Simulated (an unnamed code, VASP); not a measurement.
# The cost of calculations on K2AuH3

The system is a crystal of composition K2AuH3. A relaxation of cell and atoms at the r²SCAN+rVV10 level (6 atoms, 6×8×4 k mesh) took 48 min in VASP, with 1 MPI rank on an AMD EPYC (Zen 5).

Starting cell: 6 atoms, space group Pmm2, edges of 3.553, 3.286 and 8.936 Å, angles of 90°, 17.39 Å³ per atom. Relaxation of cell and atoms, run with VASP 6.6.1. Settings: plane waves to 600 eV with PAW (Au, H, K_sv); a 6×8×4 k mesh; no spin polarisation. r²SCAN+rVV10 took 48 min with 1 MPI rank on an AMD EPYC (Zen 5). Result: relaxed volume 17.34 Å³/atom, gap 0.93 eV.

The time of r²SCAN+rVV10 includes a first step with PBE, which took 85 s.

Starting cell: 6 atoms, space group Pmm2, edges of 3.488, 4.544 and 7.884 Å, angles of 90°, 20.83 Å³ per atom. Relaxation of cell and atoms, run with the unnamed code. Settings: plane waves to 420 eV with PAW; a 6×6×4 k mesh; no spin polarisation; PBEsol. Result: relaxed volume 17.39 Å³/atom, gap 0.57 eV.

Each step of the r²SCAN+rVV10 run was launched with `mpirun -np 1 vasp_std > vasp.out`.

Each time is the wall time of a single run on a shared host, where other jobs can slow it. Gaps are read on the k mesh, which can miss the band edges. Results belong to these settings; their convergence is not shown here.
